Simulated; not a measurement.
# What r²SCAN and CCSD(T) cost for Si2NH7SO

Si2NH7SO (SMILES O[SiH2]N([SiH3])S) has 12 atoms, and is taken here as neutral and with spin multiplicity 1. A run at the CCSD(T)/def2-SVP level (117 basis functions) took 39 s, on 2 threads of an AMD EPYC (Zen 3). Every run below took under a minute.

Neighbour distances include: N–S 1.75 Å, Si–O 1.68 Å, Si–N 1.76 to 1.77 Å, S–H 1.37 Å. Single points, run with an electronic-structure code. Each run used 2 threads of an AMD EPYC (Zen 3).

| Method | Basis | Energy (hartree) | Correlation energy (hartree) | Wall time | Notes |
| --- | --- | --- | --- | --- | --- |
| MP2 | def2-TZVPP (286 functions) | −1109.83551 | −0.88078 | 30 s | 17 frozen orbitals |
| CCSD(T) | def2-SVP (117 functions) | −1109.20504 | −0.76831 | 39 s | 17 frozen orbitals |

No ratio is drawn from the two times, since the runs differ in settings.

Another geometry was used too. Neighbour distances include: N–S 1.72 Å, Si–O 1.62 Å, Si–N 1.74 to 1.75 Å, S–H 1.35 Å. Single point, run with an electronic-structure code. Settings: def2-SVP (117 functions); no search from other starts. r²SCAN-D4 took 6.0 s on 2 threads of an AMD EPYC (Zen 3). Result: energy −1110.85806 hartree, HOMO–LUMO gap 5.23 eV.

The CCSD(T)/def2-SVP run was launched with `dft run input.yaml --threads 2 --pin off --max-ram 5220MiB --events-out events.jsonl --progress --plain --runs-dir runs`.

Times are wall-clock times, each measured once on a shared host, where other jobs can slow it. The program was a development build of December 2026, and later builds may differ in speed. Unless noted, its times include a search for a lower state from other starts. Results belong to these settings; their convergence is not shown here.
